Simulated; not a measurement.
Timings for C2HIO: LDA, CCSD(T) and more

C2HIO has 5 atoms, and is taken here as neutral and with spin multiplicity 1. A run at the CCSD(T)/def2-TZVPP level (157 basis functions) needed 23 s, on 2 threads of an AMD EPYC 9R45 (Zen 5). Every run below took under a minute.

Neighbour distances: C–I 2.07 Å, C–O 1.16 Å, C–C 1.31 Å, C–H 1.08 Å. Single points, computed with an electronic-structure code. Settings: core potential. Each run used 2 threads of an AMD EPYC 9R45 (Zen 5).

Method      Basis                       Energy (hartree)  Correlation energy (hartree)  HOMO–LUMO gap (eV)  Dipole (D)  Wall time  Notes
LDA         def2-TZVPP (157 functions)  −448.11598        –                             2.25                –           1.4 s
BLYP-D4     def2-TZVPP (157 functions)  −449.69203        –                             2.32                –           0.80 s
B97M-V      def2-TZVPP (157 functions)  −449.73082        –                             2.93                –           2.6 s
r²SCAN-D4   def2-TZVPP (157 functions)  −449.80097        –                             2.70                1.18        1.7 s      also forces
HSE06-D4    def2-TZVPP (157 functions)  −449.59925        –                             3.66                –           1.1 s
PBE0-D4     def2-TZVPP (157 functions)  −449.60826        –                             4.44                –           1.1 s
r²SCANh-D4  def2-TZVPP (157 functions)  −449.77966        –                             3.49                –           1.7 s
B2PLYP      def2-TZVPP (157 functions)  −449.48615        –                             –                   –           4.3 s      7 frozen orbitals
MP2         def2-QZVPP (283 functions)  −449.10056        −1.23352                      –                   –           4.9 s      7 frozen orbitals
RPA@PBE     def2-TZVPP (157 functions)  −449.23975        −1.42508                      –                   –           2.1 s      7 frozen orbitals
CCSD(T)     def2-TZVPP (157 functions)  −448.89574        −1.03672                      –                   –           23 s       7 frozen orbitals

On like hardware and at like settings, B2PLYP/def2-TZVPP took about 3.1 times as long as LDA/def2-TZVPP, RPA@PBE/def2-TZVPP about 1.5 times and CCSD(T)/def2-TZVPP about 16 times. No ratio to LDA/def2-TZVPP is drawn for r²SCAN-D4/def2-TZVPP or MP2/def2-QZVPP, since the runs differ in settings.

The CCSD(T)/def2-TZVPP run was launched with:
    dft run in.yaml --threads 2 --pin off --events-out ev --progress --plain --max-ram 4352MiB

Times are wall-clock times, each measured once on a shared host, where other jobs can slow it. The times of the program are those of a development build of December 2026. Unless noted, its times include a search for a lower state from other starts. Results belong to these settings; their convergence is not shown here.
